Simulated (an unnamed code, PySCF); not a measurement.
# C2H8BClO at 3 levels of theory: results, times and hardware

C2H8BClO (SMILES C[O+](C)[BH2-]Cl) has 13 atoms, and is taken here as neutral and with spin multiplicity 1. An NMR calculation at the PBE0/pcSseg-1 level (132 basis functions) took 14 s in PySCF, on 1 thread of an Arm Neoverse V2.

Neighbour distances include: B–Cl 1.83 Å, C–O 1.42 Å, B–O 1.62 Å, C–H 1.09 Å. NMR calculations, run with PySCF 2.14.0 (with in-house routines). Settings: pcSseg-1 (132 functions); density fitting. Hardware for each run: 1 thread of an Arm Neoverse V2.
- B97-D: 13 s; mean C shielding 116.4 ppm, mean H shielding 27.99 ppm, HOMO–LUMO gap 6.21 eV
- PBE0 (also field gradients and fields on a grid): 14 s; mean C shielding 121.8 ppm, mean H shielding 27.90 ppm, HOMO–LUMO gap 8.35 eV

No ratio is drawn from the two times, since the runs differ in settings.

Neighbour distances include: B–Cl 1.83 Å, C–O 1.42 Å, B–O 1.62 Å, C–H 1.09 Å. Single point, computed with the unnamed code. Settings: def2-SVP (114 functions); no search from other starts. r²SCAN-D4 result: energy −640.89582 hartree, HOMO–LUMO gap 6.89 eV.

The r²SCAN-D4/def2-SVP run was launched with `dft run input.yaml --threads 2 --pin off --max-ram 5220MiB --events-out events.jsonl --progress --plain --runs-dir runs`.

Each time is the wall time of a single run on a host shared with other jobs, which makes it rough. The unnamed code was a development build of December 2026. Results belong to these settings; their convergence is not shown here.
